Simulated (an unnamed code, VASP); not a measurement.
# Li6O3: results and run times by method

The system is a slab of composition Li6O3. A relaxation of the atoms at the r²SCAN level (9 atoms, 9×9×1 k mesh) needed 14 min in VASP, with 2 MPI ranks on an Intel Xeon Platinum 8559C (Emerald Rapids).

Starting cell: 9 atoms, edges of 3.231, 3.231 and 20.596 Å, angles of 90°, 90° and 120°. Relaxation of the atoms, run with VASP 6.6.1. Settings: plane waves to 520 eV with PAW (Li_sv, O); a 9×9×1 k mesh; no spin polarisation. r²SCAN took 14 min with 2 MPI ranks on an Intel Xeon Platinum 8559C (Emerald Rapids). Result: gap 3.41 eV.

Another structure of this composition, at the start: 9 atoms, edges of 3.270, 4.625 and 17.270 Å, angles of 90°. Relaxation of the atoms, run with the unnamed code. Further output: fields on a grid. Settings: plane waves to 420 eV with PAW (an earlier set); an 8×6×1 k mesh; no spin polarisation. PBE result: gap 2.99 eV.

The r²SCAN run was launched with `mpirun -np 2 vasp_std > vasp.out`.

Times are wall-clock times, each measured once on a shared host, where other jobs can slow it. The unnamed code was a development build of December 2026. Gaps lie between the cell's highest filled and lowest empty level on the k mesh. The results hold for the settings shown, and need not be converged.
